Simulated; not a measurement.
# What PBE and CCSD(T) cost for C2H6BClSi

C2H6BClSi (SMILES [SiH3]C1CB1Cl) has 11 atoms, and is taken here as neutral and with spin multiplicity 1. A run at the CCSD(T)/def2-TZVPP level (261 basis functions) finished in 2.0 min, on 4 threads of an Arm Neoverse V1. Every run below took under five minutes.

Neighbour distances include: B–Cl 1.72 Å, Si–C 1.85 Å, C–C 1.57 Å, B–C 1.51 Å. Single points, run with an electronic-structure code. Each one ran with 4 threads of an Arm Neoverse V1.

| Method | Basis | Energy (hartree) | Correlation energy (hartree) | HOMO–LUMO gap (eV) | Dipole (D) | Wall time | Notes |
| --- | --- | --- | --- | --- | --- | --- | --- |
| PBE-D4 | def2-TZVPP (261 functions) | −853.93295 | – | 3.87 | 0.90 | 2.7 s | also forces |
| r²SCAN-D4 | def2-TZVPP (261 functions) | −854.29736 | – | 4.46 | 0.95 | 5.5 s | also forces |
| B3LYP-D4 | def2-TZVPP (261 functions) | −854.47760 | – | 5.72 | 0.90 | 5.5 s | also forces |
| PBE0-D4 | def2-TZVPP (261 functions) | −854.01902 | – | 6.10 | – | 3.3 s |  |
| ωB97X-V | def2-TZVPP (261 functions) | −854.27866 | – | 10.68 | – | 8.5 s |  |
| B2PLYP | def2-TZVPP (261 functions) | −854.06337 | – | – | – | 5.5 s | 13 frozen orbitals |
| MP2 | def2-QZVPP (491 functions) | −853.22430 | −0.79818 | – | – | 22 s | 13 frozen orbitals |
| CCSD(T) | def2-TZVPP (261 functions) | −853.23407 | −0.83410 | – | – | 2.0 min | 13 frozen orbitals |

With matching settings and hardware, r²SCAN-D4/def2-TZVPP took about 2.1 times as long as PBE-D4/def2-TZVPP, and B3LYP-D4/def2-TZVPP about 2.1 times. No ratio to PBE-D4/def2-TZVPP is drawn for the other higher levels, since the runs differ in settings.

The CCSD(T)/def2-TZVPP run was launched with `dft run in.yaml --threads 4 --pin off --events-out ev --progress --plain --max-ram 10444MiB`.

Each time is the wall time of a single run on a host shared with other jobs, which makes it rough. The times of the program are those of a development build of December 2026. Unless noted, its times include a search for a lower state from other starts. Results belong to these settings; their convergence is not shown here.
